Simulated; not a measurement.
# Timings for PNH2: r²SCAN, PBE0 and more

PNH2 (SMILES [N-]=[PH2+]) has 4 atoms, and is taken here as neutral and with spin multiplicity 1. A geometry optimisation at the PBE0/def2-TZVP level (80 basis functions) finished in 3.5 s, on 1 thread of an Intel Xeon 6975P-C (Granite Rapids). Every run below took under ten seconds.

Neighbour distances: P–N 1.47 Å, P–H 1.41 Å. Single points, computed with an electronic-structure code. Hardware for each run: 1 thread of an Arm Neoverse V1.
- r²SCAN-D4 (def2-SVP, 42 functions; no search from other starts): 0.89 s; energy −396.98001 hartree
- HF (STO-3G, 16 functions): 0.06 s; energy −391.62721 hartree

No ratio is drawn from the two times, since the runs differ in settings.

Neighbour distances at the start: P–N 1.47 Å, P–H 1.41 Å. Geometry optimisation, computed with an electronic-structure code. Settings: def2-TZVP (80 functions). PBE0 took 3.5 s on 1 thread of an Intel Xeon 6975P-C (Granite Rapids). Result: energy −397.03710 hartree, dipole 4.12 D.

The PBE0/def2-TZVP run was launched with `dft run in.yaml --threads 1 --pin off --events-out ev --progress --plain --max-ram 2176MiB`.

Times are wall-clock times, each measured once on a host shared with other jobs, which makes it rough. The program was a development build of December 2026, and later builds may differ in speed. Unless noted, its times include a search for a lower state from other starts. Results belong to these settings; their convergence is not shown here.
